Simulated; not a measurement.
What r²SCAN and PBE0 cost for BH4OBr

BH4OBr has 7 atoms, and is taken here as neutral and with spin multiplicity 1. A geometry optimisation at the PBE0/def2-SVP level (80 basis functions) finished in 37 s, on 1 thread of an Intel Xeon 6975P-C (Granite Rapids). Every run below took under a minute.

Neighbour distances at the start include: B–Br 2.00 Å, B–O 1.33 Å, O–H 0.96 Å, B–H 1.20 Å. No bond of normal length joins BH2OBr and H2, which come within 2.36 Å. Geometry optimisation, run with an electronic-structure code. Settings: def2-SVP (80 functions). PBE0 took 37 s on 1 thread of an Intel Xeon 6975P-C (Granite Rapids). Result: energy −2675.87690 hartree, dipole 2.66 D.

Neighbour distances at the start include: B–Br 2.00 Å, B–O 1.34 Å, O–H 0.97 Å, B–H 1.21 Å. No bond of normal length joins BH2OBr and H2, which come within 2.38 Å. Geometry optimisation, run with an electronic-structure code. Settings: def2-SVP (80 functions). r²SCAN-D4 took 39 s on 2 threads of an Arm Neoverse V1. Result: energy −2676.23015 hartree, dipole 2.67 D.

The PBE0 run was launched with:
    dft run input.yaml --threads 1 --pin off --max-ram 2048MiB --backend cpu --events-out ev --progress --plain --runs-dir out

Times are wall-clock times, each measured once on a host shared with other jobs, which makes it rough. The program was a development build of December 2026, and later builds may differ in speed. Unless noted, its times include a search for a lower state from other starts. Results belong to these settings; their convergence is not shown here.
